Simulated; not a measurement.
GaGePH: results and run times by method

GaGePH has 4 atoms, and is taken here as neutral and with spin multiplicity 4, which need not be its ground state. A run at the CCSDT(Q)/cc-pVDZ level (77 basis functions) finished in 6.3 min, on 1 thread of an Arm Neoverse V1.

Neighbour distances: Ge–P 2.46 Å, Ga–P 2.48 Å, P–H 1.43 Å. Single points, computed with an electronic-structure code. Settings: unrestricted. Each one ran with 1 thread of an Arm Neoverse V1.

Method    Basis                   Energy (hartree)  Correlation energy (hartree)  Dipole (D)  Wall time  Notes
PBE       cc-pVDZ (77 functions)  −4342.90071       –                             –           18 s
r²SCAN    cc-pVDZ (77 functions)  −4343.60609       –                             3.62        43 s       also forces
HF        cc-pVDZ (77 functions)  −4339.81464       –                             –           37 s
B3LYP     cc-pVDZ (77 functions)  −4343.77499       –                             –           23 s
HSE06     cc-pVDZ (77 functions)  −4343.00938       –                             –           30 s
r²SCANh   cc-pVDZ (77 functions)  −4343.58564       –                             –           46 s
B2PLYP    cc-pVDZ (77 functions)  −4342.68728       –                             –           33 s       33 frozen orbitals
MP2       6-31G (73 functions)    −4339.25708       −0.09297                      –           23 s       33 frozen orbitals
RPA@PBE   cc-pVDZ (77 functions)  −4340.16772       −0.41029                      –           31 s       33 frozen orbitals
CCSD(T)   cc-pVDZ (77 functions)  −4340.06349       −0.24885                      –           2.2 min    33 frozen orbitals; also forces
CCSDT(Q)  cc-pVDZ (77 functions)  −4340.06626       −0.25161                      –           6.3 min    33 frozen orbitals

No ratio to PBE/cc-pVDZ is drawn for the higher levels, because of different settings or searches for a lower state. CCSDT(Q)/cc-pVDZ lies 2.77 millihartree below CCSD(T)/cc-pVDZ.

Another geometry was used too. Neighbour distances: Ge–P 2.49 Å, Ga–P 2.49 Å, P–H 1.43 Å. The geometry need not be a minimum. Single points, computed with an electronic-structure code. Each run used 1 thread of an Arm Neoverse V1.

Method          Basis                   Energy (hartree)  Wall time  Notes
PBE             cc-pVDZ (77 functions)  −4342.90091       18 s       unrestricted
SC-NEVPT2(5,6)  6-31G (73 functions)    −4339.26571       61 s       frozen core; restricted open-shell; density fitting

No cost ratio is given, since the runs differ in settings.

The CCSDT(Q)/cc-pVDZ run was launched with:
    dft run in.yaml --threads 1 --pin off --events-out ev --progress --plain --max-ram 2393MiB

Times are wall-clock times, each measured once on a host shared with other jobs, which makes it rough. The program was a development build of December 2026, and later builds may differ in speed. Unless noted, its times include a search for a lower state from other starts. The results hold for the settings shown, and need not be converged.
